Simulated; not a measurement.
# C3H4FN at 2 levels of theory: results, times and hardware

C3H4FN has 9 atoms, and is taken here with a charge of +1 and with spin multiplicity 2. A run at the revPBE0-D4/STO-3G level (29 basis functions) took 3.4 s, on 2 threads of an Arm Neoverse V1. Every run below took under five minutes.

Neighbour distances include: C–F 1.41 Å, C–N 1.41 Å, C–C 1.30 to 1.46 Å, N–H 1.01 Å. Single point, computed with an electronic-structure code. Settings: STO-3G (29 functions); restricted open-shell; density fitting; scalar-relativistic. revPBE0-D4 took 3.4 s on 2 threads of an Arm Neoverse V1. Result: energy −267.36641 hartree.

Another geometry was used too. Neighbour distances include: C–F 1.58 Å, C–N 1.58 Å, C–C 1.46 to 1.63 Å, N–H 1.13 Å. The geometry need not be a minimum. Single point with forces, run with an electronic-structure code. Settings: STO-3G (29 functions); unrestricted. B97M-V took 3.3 min on 2 threads of an Arm Neoverse V1. Result: energy −267.27758 hartree.

The revPBE0-D4 run was launched with `dft run in.yaml --threads 2 --pin off --events-out ev --progress --plain --max-ram 4352MiB`.

Each time is the wall time of a single run on a shared host, where other jobs can slow it. The program was a development build of December 2026, and later builds may differ in speed. Unless noted, its times include a search for a lower state from other starts. The results hold for the settings shown, and need not be converged.
